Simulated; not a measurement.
# What HF and r²SCAN cost for C3H6Cu

C3H6Cu has 10 atoms, and is taken here as neutral and with spin multiplicity 2. A run at the r²SCAN-D4/def2-SVP level (103 basis functions) took 3.9 s, on 2 threads of an Arm Neoverse V1.

Neighbour distances: C–C 1.20 to 1.44 Å, Cu–H 1.64 Å, C–H 1.05 to 1.09 Å. No bond of normal length joins C3H4 and CuH2, which come within 3.32 Å. Single points, run with an electronic-structure code. Settings: unrestricted. Each one ran with 2 threads of an Arm Neoverse V1.
- r²SCAN-D4 (def2-SVP, 103 functions; no search from other starts): 3.9 s; energy −1757.85320 hartree
- HF (STO-3G, 39 functions): 6.0 s; energy −1736.04389 hartree

No cost ratio is given, since the runs differ in settings. ⟨S²⟩ of the unrestricted determinant reaches 1.79, against 0.75 for a pure spin state.

The r²SCAN-D4/def2-SVP run was launched with `dft run input.yaml --threads 2 --pin off --max-ram 4350MiB --events-out events.jsonl --progress --plain --runs-dir runs`.

Each time is the wall time of a single run on a shared host, where other jobs can slow it. The program was a development build of December 2026, and later builds may differ in speed. Unless noted, its times include a search for a lower state from other starts. The results hold for the settings shown, and need not be converged.
